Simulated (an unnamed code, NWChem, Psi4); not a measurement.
The cost of calculations on AgCl2

AgCl2 has 3 atoms, and is taken here with a charge of −1 and with spin multiplicity 1. A run at the CCSD(T)/def2-TZVPPD level (158 basis functions) needed 11 s in the unnamed code, on 4 threads of an Arm Neoverse V1, building on an earlier run.

Neighbour distances: Ag–Cl 2.34 Å. Single points, run with the unnamed code. Settings: no search from other starts; core potential; started from an earlier run. Hardware for each run: 4 threads of an Arm Neoverse V1.

Method        Basis                        Energy (hartree)  Correlation energy (hartree)  HOMO–LUMO gap (eV)  Wall time  Notes
PBE-D4        def2-TZVPD (132 functions)   −1067.25918       –                             4.21                0.80 s
B97M-V        def2-TZVPD (132 functions)   −1067.37266       –                             4.62                3.0 s
r²SCAN-D4     def2-TZVPD (132 functions)   −1067.61108       –                             4.82                2.0 s
HF            def2-TZVPD (132 functions)   −1065.31996       –                             10.95               0.60 s
CAM-B3LYP-D4  def2-TZVPD (132 functions)   −1067.62214       –                             8.16                1.2 s
r²SCAN0-D4    def2-TZVPD (132 functions)   −1067.56373       –                             6.66                2.3 s
ωB97X-V       def2-TZVPD (132 functions)   −1067.45371       –                             9.94                2.5 s
MP2           def2-TZVPD (132 functions)   −1066.19846       −0.87849                      –                   0.75 s     10 frozen orbitals
RPA@PBE       def2-TZVPD (132 functions)   −1066.53839       −1.26620                      –                   1.6 s      10 frozen orbitals
CCSD(T)       def2-TZVPPD (158 functions)  −1066.43271       −1.11177                      –                   11 s       10 frozen orbitals

No ratio to PBE-D4/def2-TZVPD is drawn for the higher levels, because of different settings or a start from an earlier run.

Another geometry was used too. Neighbour distances: Ag–Cl 2.29 Å. Single points, computed with Psi4 1.11.

Method      Basis                     Energy (hartree)  Correlation energy (hartree)  HOMO–LUMO gap (eV)  Hardware                                       Notes
HF          def2-SVP (67 functions)   −1064.95630       –                             11.89               1 thread, Intel Xeon 6975P-C (Granite Rapids)  core potential
ωB97X-V     def2-SVPD (88 functions)  −1067.11686       –                             10.22               1 thread, Intel Xeon 6975P-C (Granite Rapids)  core potential
DSD-PBEP86  def2-SVPD (88 functions)  −1066.30893       –                             –                   1 thread, Intel Xeon 6975P-C (Granite Rapids)  10 frozen orbitals; core potential
MP2         def2-SVP (67 functions)   −1065.57577       −0.61948                      –                   1 thread, AMD EPYC 7R43 (Zen 3)                10 frozen orbitals; core potential
MP3         def2-SVPD (88 functions)  −1065.64958       −0.66192                      –                   1 thread, Intel Xeon 6975P-C (Granite Rapids)  10 frozen orbitals; core potential
CCSD(T)     STO-3G (45 functions)     −6055.88987       −0.05644                      –                   1 thread, AMD EPYC 7R43 (Zen 3)                24 frozen orbitals

The highest filled level lies above zero in at least one run, where the extra charge is then held only by the finite basis.

The geometry is the same as just above. Single points, computed with NWChem 7.3.0. Each one ran with 1 thread of an AMD EPYC 7R13 (Zen 3).

Method   Basis                      Energy (hartree)  Correlation energy (hartree)  HOMO–LUMO gap (eV)  Notes
HF       def2-SVP (67 functions)    −1064.95630       –                             11.89               core potential; also forces
PBE0     def2-SVP (67 functions)    −1066.94260       –                             6.55                core potential; also forces
B2PLYP   def2-TZVP (114 functions)  −1067.20630       –                             –                   10 frozen orbitals; core potential
MP2      def2-SVP (67 functions)    −1065.57577       −0.61948                      –                   10 frozen orbitals; core potential; also forces
CCSD(T)  STO-3G (45 functions)      −6055.89076       −0.05644                      –                   24 frozen orbitals

No ratio to HF/def2-SVP is drawn for the higher levels, since the runs differ in settings. The highest filled level lies above zero in at least one run, where the extra charge is then held only by the finite basis.

The CCSD(T)/def2-TZVPPD run was launched with:
    dft run in.yaml --threads 4 --pin off --events-out ev --progress --plain --max-ram 3916MiB

Each time is the wall time of a single run on a host shared with other jobs, which makes it rough. The times of the unnamed code are those of a development build of December 2026. The results hold for the settings shown, and need not be converged.
